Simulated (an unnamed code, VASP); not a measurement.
# NbSb at 2 levels of theory: results, times and hardware

The system is a crystal of composition NbSb. A relaxation of cell and atoms at the r²SCAN level (2 atoms, 12×12×12 k mesh) took 28 s in the unnamed code, on 1 thread of an AMD EPYC 9R45 (Zen 5).

Starting cell: 2 atoms, space group P-6m2, edges of 3.623, 3.623 and 3.749 Å, angles of 90°, 90° and 120°, 21.30 Å³ per atom. Relaxation of cell and atoms, run with the unnamed code. Settings: plane waves to 500 eV with PAW; a 12×12×12 k mesh; no spin polarisation. r²SCAN took 28 s on 1 thread of an AMD EPYC 9R45 (Zen 5). Result: relaxed volume 21.22 Å³/atom, no gap.

Starting cell: 2 atoms, space group P-6m2, edges of 3.735, 3.735 and 3.660 Å, angles of 90°, 90° and 120°, 22.11 Å³ per atom. Relaxation of cell and atoms, computed with VASP 6.6.1. Settings: plane waves to 600 eV with PAW (Nb_sv, Sb); an 11×11×10 k mesh; no spin polarisation; PBE, with 1 MPI rank on an Intel Xeon Platinum 8259CL (Cascade Lake). Result: relaxed volume 21.29 Å³/atom, no gap.

The r²SCAN run was launched with `dft run input.yaml --threads 1 --pin off --max-ram 2560MiB --backend cpu --events-out ev --progress --plain --runs-dir out`.

Each time is the wall time of a single run on a host shared with other jobs, which makes it rough. The times of the unnamed code are those of a development build of December 2026. The results hold for the settings shown, and need not be converged.
